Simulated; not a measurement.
# The cost of calculations on Si2NH3F2

Si2NH3F2 (SMILES F[SiH](F)N[SiH]) has 8 atoms, and is taken here as neutral and with spin multiplicity 1. A run at the CCSD(T)/def2-SVP level (93 basis functions) finished in 8.7 s, on 1 thread of an Intel Xeon Platinum 8375C (Ice Lake). Every run below took under ten seconds.

Neighbour distances: Si–F 1.61 Å, Si–N 1.72 to 1.75 Å, Si–H 1.47 to 1.54 Å, N–H 1.02 Å. Single points, run with an electronic-structure code. Hardware for each run: 1 thread of an Intel Xeon Platinum 8375C (Ice Lake).
- MP2 (def2-TZVPP, 219 functions; 13 frozen orbitals): 9.0 s; energy −834.16050 hartree, correlation energy −0.92482 hartree
- CCSD(T) (def2-SVP, 93 functions; 13 frozen orbitals): 8.7 s; energy −833.45375 hartree, correlation energy −0.76175 hartree

No cost ratio is given, since the runs differ in settings.

Another geometry was used too. Neighbour distances: Si–F 1.59 to 1.60 Å, Si–N 1.71 to 1.75 Å, Si–H 1.44 to 1.50 Å, N–H 1.01 Å. Single point, run with an electronic-structure code. Settings: def2-SVP (93 functions); no search from other starts. r²SCAN-D4 took 1.9 s on 1 thread of an Intel Xeon Platinum 8375C (Ice Lake). Result: energy −834.80415 hartree, HOMO–LUMO gap 2.98 eV.

The CCSD(T)/def2-SVP run was launched with `dft run input.yaml --threads 1 --pin off --max-ram 2610MiB --events-out events.jsonl --progress --plain --runs-dir runs`.

Times are wall-clock times, each measured once on a shared host, where other jobs can slow it. The program was a development build of December 2026, and later builds may differ in speed. Unless noted, its times include a search for a lower state from other starts. Results belong to these settings; their convergence is not shown here.
